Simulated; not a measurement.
# C3H9GeNO at 3 levels of theory: results, times and hardware

C3H9GeNO (SMILES NC1C[CH]([GeH3])O1) has 15 atoms, and is taken here as neutral and with spin multiplicity 1. A run at the CCSD(T)/def2-SVP level (147 basis functions) finished in 80 s, on 2 threads of an Arm Neoverse V2.

Neighbour distances include: Ge–C 1.99 Å, C–O 1.45 to 1.47 Å, C–N 1.41 Å, C–C 1.54 Å. Single points, computed with an electronic-structure code. Each one ran with 2 threads of an Arm Neoverse V2.
- MP2 (def2-TZVPP, 329 functions; 14 frozen orbitals): 18 s; energy −2324.78403 hartree, correlation energy −1.21750 hartree
- CCSD(T) (def2-SVP, 147 functions; 14 frozen orbitals): 80 s; energy −2324.10526 hartree, correlation energy −1.08774 hartree

No cost ratio is given, since the runs differ in settings.

Another geometry was used too. Neighbour distances include: Ge–C 1.98 Å, C–O 1.44 to 1.45 Å, C–N 1.42 Å, C–C 1.53 Å. Single point, run with an electronic-structure code. Settings: def2-SVP (147 functions); no search from other starts. r²SCAN-D4 took 3.6 s on 2 threads of an Arm Neoverse V2. Result: energy −2326.06985 hartree, HOMO–LUMO gap 6.33 eV.

The CCSD(T)/def2-SVP run was launched with `dft run input.yaml --threads 2 --pin off --max-ram 5220MiB --events-out events.jsonl --progress --plain --runs-dir runs`.

Each time is the wall time of a single run on a host shared with other jobs, which makes it rough. The times of the program are those of a development build of December 2026. Unless noted, its times include a search for a lower state from other starts. Results belong to these settings; their convergence is not shown here.
